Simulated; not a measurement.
# Cu2ZnSiS4: results and run times by method

The system is a crystal of composition Cu2ZnSiS4. A run at the r²SCAN level (8 atoms, 8×8×8 k mesh) needed 2.0 min, on 2 threads of an Arm Neoverse N1. Every run below took under five minutes.

Cell: 8 atoms, space group I-4, edges of 6.375 Å, angles of 131.2°, 131.2° and 71.4°, 17.92 Å³ per atom. Single points with forces, stress and bands on a path, run with an electronic-structure code. Settings: an 8×8×8 k mesh; no spin polarisation. Hardware for each run: 2 threads of an Arm Neoverse N1.

| Method | Basis | Gap (eV) | Pressure (GPa) | Largest force (eV/Å) | Wall time |
| --- | --- | --- | --- | --- | --- |
| PBE | PAW, 420 eV | 1.63 | 2.3 | 0.131 | 62 s |
| r²SCAN | PAW, 500 eV | 2.06 | 0.0 | 0.002 | 2.0 min |

No cost ratio is given, since the runs differ in settings.

The r²SCAN run was launched with `dft run input.yaml --threads 2 --pin off --max-ram 3686MiB --backend cpu --events-out ev --progress --plain --runs-dir out`.

Each time is the wall time of a single run on a shared host, where other jobs can slow it. The program was a development build of December 2026, and later builds may differ in speed. Gaps are read on the k mesh, which can miss the band edges. The results hold for the settings shown, and need not be converged.
